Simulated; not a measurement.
# La6ZnSi2S14 at 2 levels of theory: results, times and hardware

The system is a periodic cell of composition La6ZnSi2S14. A run at the r²SCAN level (23 atoms, 3×3×5 k mesh) took 2.8 min, on 1 thread of an Intel Xeon 6975P-C (Granite Rapids).

Cell: 23 atoms, space group P3, edges of 10.373, 10.373 and 5.776 Å, angles of 90°, 90° and 120°, 23.40 Å³ per atom. Single points with forces, stress, populations and field gradients, run with an electronic-structure code. Settings: a 3×3×5 k mesh; no spin polarisation. Each one ran with 1 thread of an Intel Xeon 6975P-C (Granite Rapids).

| Method | Basis | Gap (eV) | Pressure (GPa) | Largest force (eV/Å) | Wall time | Notes |
| --- | --- | --- | --- | --- | --- | --- |
| PBE | PAW, 420 eV | 1.94 | 0.2 | 0.078 | 1.7 min | also fields on a grid |
| r²SCAN | PAW, 500 eV | 2.29 | −0.3 | 0.251 | 2.8 min |  |

No ratio is drawn from the two times, since the runs differ in settings.

The r²SCAN run was launched with `dft run input.yaml --threads 1 --pin off --max-ram 2560MiB --backend cpu --events-out ev --progress --plain --runs-dir out`.

Each time is the wall time of a single run on a shared host, where other jobs can slow it. The times of the program are those of a development build of December 2026. Gaps are read on the k mesh, which can miss the band edges. The results hold for the settings shown, and need not be converged.
